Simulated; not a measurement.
# What PBE and CCSD(T) cost for C3H4NO

C3H4NO has 9 atoms, and is taken here with a charge of −1 and with spin multiplicity 1. A run at the CCSD(T)/def2-TZVPPD level (256 basis functions) took 3.2 min, on 4 threads of an Arm Neoverse V1. Every run below took under five minutes.

Neighbour distances include: C–O 1.48 Å, C–N 1.22 Å, C–C 1.33 to 1.49 Å, O–H 0.97 Å. Single points, run with an electronic-structure code. Each one ran with 4 threads of an Arm Neoverse V1.

| Method | Basis | Energy (hartree) | Correlation energy (hartree) | HOMO–LUMO gap (eV) | Wall time | Notes |
| --- | --- | --- | --- | --- | --- | --- |
| BLYP-D4 | def2-TZVPPD (256 functions) | −246.71607 | – | – | 2.7 s |  |
| PBE-D4 | def2-TZVPPD (256 functions) | −246.48285 | – | – | 2.9 s |  |
| B97M-V | def2-TZVPPD (256 functions) | −246.73465 | – | – | 9.0 s |  |
| r²SCAN-D4 | def2-TZVPPD (256 functions) | −246.62823 | – | – | 4.5 s |  |
| HF | STO-3G (29 functions) | −241.85471 | – | – | 0.10 s |  |
| B3LYP-D4 | def2-TZVPPD (256 functions) | −246.78294 | – | – | 2.9 s |  |
| HSE06-D4 | def2-TZVPPD (256 functions) | −246.46725 | – | – | 3.1 s |  |
| PBE0-D4 | def2-TZVPPD (256 functions) | −246.48033 | – | 3.75 | 2.8 s |  |
| B2PLYP | def2-TZVPPD (256 functions) | −246.57417 | – | – | 6.5 s | 5 frozen orbitals |
| MP2 | def2-QZVPPD (450 functions) | −246.28628 | −1.00443 | – | 26 s | 5 frozen orbitals |
| CCSD(T) | def2-TZVPPD (256 functions) | −246.27792 | −1.00636 | – | 3.2 min | 5 frozen orbitals |

With matching settings and hardware, PBE0-D4/def2-TZVPPD took about as long as PBE-D4/def2-TZVPPD, B2PLYP/def2-TZVPPD about 2.3 times as long and CCSD(T)/def2-TZVPPD about 67 times as long. No ratio to PBE-D4/def2-TZVPPD is drawn for MP2/def2-QZVPPD, since the runs differ in settings. The highest filled level lies above zero in at least one run, where the extra charge is then held only by the finite basis.

The CCSD(T)/def2-TZVPPD run was launched with `dft run in.yaml --threads 4 --pin off --events-out ev --progress --plain --max-ram 9574MiB`.

Each time is the wall time of a single run on a shared host, where other jobs can slow it. The times of the program are those of a development build of December 2026. Unless noted, its times include a search for a lower state from other starts. The results hold for the settings shown, and need not be converged.
